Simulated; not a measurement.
# What r²SCAN and CCSD(T) cost for CS2Si

CS2Si (SMILES S=C=[Si]=S) has 4 atoms, and is taken here as neutral and with spin multiplicity 1. A run at the CCSD(T)/def2-TZVPP level (157 basis functions) took 45 s, on 1 thread of an Arm Neoverse V2. Every run below took under a minute.

Neighbour distances: Si–S 2.00 Å, C–S 1.56 Å, Si–C 1.93 Å. Single points, computed with an electronic-structure code. Each one ran with 1 thread of an Arm Neoverse V2.

| Method | Basis | Energy (hartree) | Correlation energy (hartree) | HOMO–LUMO gap (eV) | Dipole (D) | Wall time | Notes |
| --- | --- | --- | --- | --- | --- | --- | --- |
| PBE0 | def2-TZVPD (172 functions) | −1123.51339 | – | 2.30 | 4.21 | 7.8 s | also forces |
| CCSD(T) | def2-TZVPP (157 functions) | −1122.48670 | −0.66955 | – | – | 45 s | 16 frozen orbitals |

No cost ratio is given, since the runs differ in settings.

Another geometry was used too. Neighbour distances: Si–S 1.99 Å, C–S 1.59 Å, Si–C 1.82 Å. Single point, run with an electronic-structure code. Settings: def2-SVP (68 functions); no search from other starts. r²SCAN-D4 took 1.8 s on 1 thread of an Arm Neoverse V2. Result: energy −1123.43792 hartree.

The CCSD(T)/def2-TZVPP run was launched with `dft run input.yaml --threads 1 --pin off --max-ram 2610MiB --events-out events.jsonl --progress --plain --runs-dir runs`.

Times are wall-clock times, each measured once on a host shared with other jobs, which makes it rough. The times of the program are those of a development build of December 2026. Unless noted, its times include a search for a lower state from other starts. The results hold for the settings shown, and need not be converged.
